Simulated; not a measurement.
# GeSiH5O2Cl at 2 levels of theory: results, times and hardware

GeSiH5O2Cl (SMILES [OH][GeH]([Cl])[O][SiH3]) has 10 atoms, and is taken here as neutral and with spin multiplicity 1. A run at the r²SCAN-D4/def2-SVP level (121 basis functions) took 3.3 s, on 2 threads of an AMD EPYC 7R43 (Zen 3). Every run below took under ten seconds.

Neighbour distances include: Ge–Cl 2.06 Å, Ge–O 1.73 Å, Si–O 1.63 Å, Ge–H 1.50 Å. Single points, computed with an electronic-structure code. Each run used 2 threads of an AMD EPYC 7R43 (Zen 3).
- r²SCAN-D4 (def2-SVP, 121 functions; no search from other starts): 3.3 s; energy −2979.51627 hartree, HOMO–LUMO gap 7.30 eV
- HF (STO-3G, 51 functions): 0.51 s; energy −2942.64341 hartree

No cost ratio is given, since the runs differ in settings.

The r²SCAN-D4/def2-SVP run was launched with `dft run input.yaml --threads 2 --pin off --max-ram 4350MiB --events-out events.jsonl --progress --plain --runs-dir runs`.

Times are wall-clock times, each measured once on a shared host, where other jobs can slow it. The times of the program are those of a development build of December 2026. Unless noted, its times include a search for a lower state from other starts. Results belong to these settings; their convergence is not shown here.
